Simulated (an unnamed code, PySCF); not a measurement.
# CH8OSi2: results and run times by method

CH8OSi2 has 12 atoms, and is taken here as neutral and with spin multiplicity 1. A run at the CCSD(T)/def2-TZVPP level (258 basis functions) took 4.4 min in the unnamed code, on 4 threads of an AMD EPYC.

Neighbour distances include: Si–O 1.67 to 1.92 Å, Si–C 1.88 Å, Si–H 1.48 to 1.67 Å, O–H 1.20 Å. The geometry comes from a search for a transition state. Single points, run with the unnamed code. Hardware for each run: 4 threads of an AMD EPYC.

| Method | Basis | Energy (hartree) | Correlation energy (hartree) | HOMO–LUMO gap (eV) | Wall time | Notes |
| --- | --- | --- | --- | --- | --- | --- |
| BLYP-D4 | def2-TZVPP (258 functions) | −697.12507 | – | – | 9.5 s |  |
| PBE-D4 | def2-TZVPP (258 functions) | −696.71646 | – | – | 7.5 s |  |
| B97M-V | def2-TZVPP (258 functions) | −696.98230 | – | – | 17 s |  |
| r²SCAN-D4 | def2-TZVPP (258 functions) | −697.03831 | – | – | 11 s |  |
| HF | STO-3G (36 functions) | −686.99708 | – | – | 0.99 s |  |
| B3LYP-D4 | def2-TZVPP (258 functions) | −697.21993 | – | – | 8.1 s |  |
| PBE0-D4 | def2-TZVPP (258 functions) | −696.77780 | – | 4.76 | 9.0 s |  |
| ωB97M-V | def2-TZVPP (258 functions) | −697.04667 | – | – | 18 s |  |
| B2PLYP | def2-TZVPP (258 functions) | −696.81770 | – | – | 15 s | 12 frozen orbitals |
| MP2 | def2-QZVPP (494 functions) | −696.03248 | −0.74450 | – | 80 s | 12 frozen orbitals |
| RPA@PBE | def2-TZVPP (258 functions) | −696.41255 | −1.20871 | – | 18 s | 12 frozen orbitals |
| CCSD(T) | def2-TZVPP (258 functions) | −696.03698 | −0.77341 | – | 4.4 min | 12 frozen orbitals |

On like hardware and at like settings, B2PLYP/def2-TZVPP took about 1.9 times as long as PBE-D4/def2-TZVPP, RPA@PBE/def2-TZVPP about 2.4 times and CCSD(T)/def2-TZVPP about 35 times. No ratio to PBE-D4/def2-TZVPP is drawn for MP2/def2-QZVPP, since the runs differ in settings.

Another geometry was used too. Neighbour distances: Si–O 1.64 to 1.65 Å, Si–C 1.87 Å, Si–H 1.49 to 1.50 Å, C–H 1.10 Å. NMR calculations, computed with PySCF 2.14.0 (with in-house routines). Settings: pcSseg-2 (270 functions); density fitting. Each one ran with 1 thread of an Arm Neoverse N1.

| Method | Mean C shielding (ppm) | Mean H shielding (ppm) | HOMO–LUMO gap (eV) |
| --- | --- | --- | --- |
| PBE | 180.1 | 27.71 | 6.22 |
| B3LYP | 179.6 | 28.11 | 8.04 |

The CCSD(T)/def2-TZVPP run was launched with `dft run in.yaml --threads 4 --pin off --events-out ev --progress --plain --max-ram 9574MiB`.

Times are wall-clock times, each measured once on a host shared with other jobs, which makes it rough. The times of the unnamed code are those of a development build of December 2026. Unless noted, its times include a search for a lower state from other starts. Results belong to these settings; their convergence is not shown here.
